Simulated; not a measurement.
# The cost of calculations on C2HF3Sn

C2HF3Sn has 7 atoms, and is taken here as neutral and with spin multiplicity 1. A run at the CCSD(T)/def2-SVP level (101 basis functions) needed 18 s, on 2 threads of an Arm Neoverse V2.

Neighbour distances include: Sn–F 1.97 Å, Sn–C 2.19 Å, C–F 1.32 to 1.34 Å, C–C 1.34 Å. Single points, computed with an electronic-structure code. Settings: core potential. Hardware for each run: 2 threads of an Arm Neoverse V2.
- MP2 (def2-TZVPP, 219 functions; 9 frozen orbitals): 6.9 s; energy −589.49341 hartree, correlation energy −1.35639 hartree
- CCSD(T) (def2-SVP, 101 functions; 9 frozen orbitals): 18 s; energy −588.60283 hartree, correlation energy −0.94607 hartree

No ratio is drawn from the two times, since the runs differ in settings.

Another geometry was used too. Neighbour distances include: Sn–F 2.04 Å, Sn–C 2.28 Å, C–F 1.34 to 1.38 Å, C–C 1.33 Å. Single point, computed with an electronic-structure code. Settings: def2-SVP (101 functions); no search from other starts; core potential. r²SCAN-D4 took 1.9 s on 2 threads of an Arm Neoverse V2. Result: energy −590.23718 hartree, HOMO–LUMO gap 2.70 eV.

The CCSD(T)/def2-SVP run was launched with `dft run input.yaml --threads 2 --pin off --max-ram 5220MiB --events-out events.jsonl --progress --plain --runs-dir runs`.

Times are wall-clock times, each measured once on a host shared with other jobs, which makes it rough. The times of the program are those of a development build of December 2026. Unless noted, its times include a search for a lower state from other starts. Results belong to these settings; their convergence is not shown here.
